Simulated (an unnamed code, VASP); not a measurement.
# TiAl3 at 3 levels of theory: results, times and hardware

The system is a crystal of composition TiAl3. A run at the HSE06 level (4 atoms, 8×6×4 k mesh) finished in 5.9 min in the unnamed code, on 1 thread of an Intel Xeon at 2.5 GHz (Skylake/Cascade Lake).

Cell: 4 atoms, space group Pmm2, edges of 2.840, 4.681 and 4.901 Å, angles of 90°, 16.29 Å³ per atom. Single points with forces and stress, computed with the unnamed code. Settings: no spin polarisation. Each run used 1 thread of an Intel Xeon at 2.5 GHz (Skylake/Cascade Lake).

| Method | Basis | k mesh | Gap (eV) | Pressure (GPa) | Largest force (eV/Å) | Wall time | Notes |
| --- | --- | --- | --- | --- | --- | --- | --- |
| PBE | PAW, 420 eV | 14×10×10 | none | 0.0 | 0.045 | 43 s |  |
| r²SCAN | PAW, 500 eV | 6×4×4 | none | −2.2 | 0.062 | 16 s |  |
| HSE06 | PAW, 420 eV | 8×6×4 | none | −1.5 | 0.116 | 5.9 min | also fields on a grid |

No ratio to PBE is drawn for r²SCAN or HSE06, since the runs differ in settings.

The starting cell is the same as above. Relaxations of cell and atoms, computed with VASP 6.6.1. Settings: plane waves to 600 eV with PAW (Al, Ti_sv); no spin polarisation.

| Method | k mesh | Relaxed volume (Å³/atom) | Gap (eV) | Hardware |
| --- | --- | --- | --- | --- |
| PBE | 16×10×10 | 16.28 | none | 1 MPI rank, Intel Xeon Platinum 8259CL (Cascade Lake) |
| r²SCAN | 14×10×10 | 15.94 | none | 1 MPI rank, Intel Xeon (Emerald Rapids) |

The HSE06 run was launched with `dft run input.yaml --threads 1 --pin off --max-ram 2560MiB --backend cpu --events-out ev --progress --plain --runs-dir out`.

Times are wall-clock times, each measured once on a shared host, where other jobs can slow it. The times of the unnamed code are those of a development build of December 2026. The results hold for the settings shown, and need not be converged.
